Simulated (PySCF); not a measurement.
# The cost of calculations on C12H22N2Si

C12H22N2Si (SMILES C=C[Si](C=C)(N1CCCC1)N1CCCC1) has 37 atoms, and is taken here as neutral and with spin multiplicity 1. An NMR calculation at the PBE0/pcSseg-1 level (372 basis functions) needed 89 s in PySCF, on 2 threads of an AMD EPYC 9R45 (Zen 5). Every run below took under five minutes.

Neighbour distances include: Si–N 1.73 Å, Si–C 1.87 Å, C–N 1.46 Å, C–C 1.34 to 1.53 Å. NMR calculations, run with PySCF 2.14.0 (with in-house routines). Settings: pcSseg-1 (372 functions); density fitting. Each one ran with 2 threads of an AMD EPYC 9R45 (Zen 5).
- PBE0 (also fields on a grid): 89 s; mean C shielding 110.3 ppm, mean H shielding 27.83 ppm, HOMO–LUMO gap 5.32 eV
- ωB97X-D: 92 s; mean C shielding 110.4 ppm, mean H shielding 27.99 ppm, HOMO–LUMO gap 8.98 eV

No cost ratio is given, since the runs differ in settings.

Each time is the wall time of a single run on a host shared with other jobs, which makes it rough. Results belong to these settings; their convergence is not shown here.
